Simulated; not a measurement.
# How long does r²SCAN take for LuOs3Si2?

The system is a crystal of composition LuOs3Si2. A run at the r²SCAN level (6 atoms, 4×4×5 k mesh) took 10 s, on 1 thread of an Arm Neoverse V2.

Starting cell: 6 atoms, space group P6/mmm, edges of 5.864, 5.864 and 3.294 Å, angles of 90°, 90° and 120°, 16.35 Å³ per atom. Relaxation of cell and atoms, computed with an electronic-structure code. Further output: DOS, Bader charges, populations and fields on a grid. Settings: plane waves to 420 eV with PAW; a 7×7×10 k mesh; no spin polarisation; started from an earlier run. PBE took 2.6 min on 2 threads of an Arm Neoverse V2. Result: relaxed volume 16.17 Å³/atom, no gap.

Another cell: 6 atoms, space group P6/mmm, edges of 5.889, 5.889 and 3.308 Å, angles of 90°, 90° and 120°, 16.55 Å³ per atom. Single point with forces and stress, run with an electronic-structure code. Settings: plane waves to 500 eV with PAW; a 4×4×5 k mesh; no spin polarisation. r²SCAN took 10 s on 1 thread of an Arm Neoverse V2. Result: no gap, pressure −4.7 GPa.

The r²SCAN run was launched with `dft run input.yaml --threads 1 --pin off --max-ram 2560MiB --backend cpu --events-out ev --progress --plain --runs-dir out`.

Each time is the wall time of a single run on a host shared with other jobs, which makes it rough. The program was a development build of December 2026, and later builds may differ in speed. The results hold for the settings shown, and need not be converged.
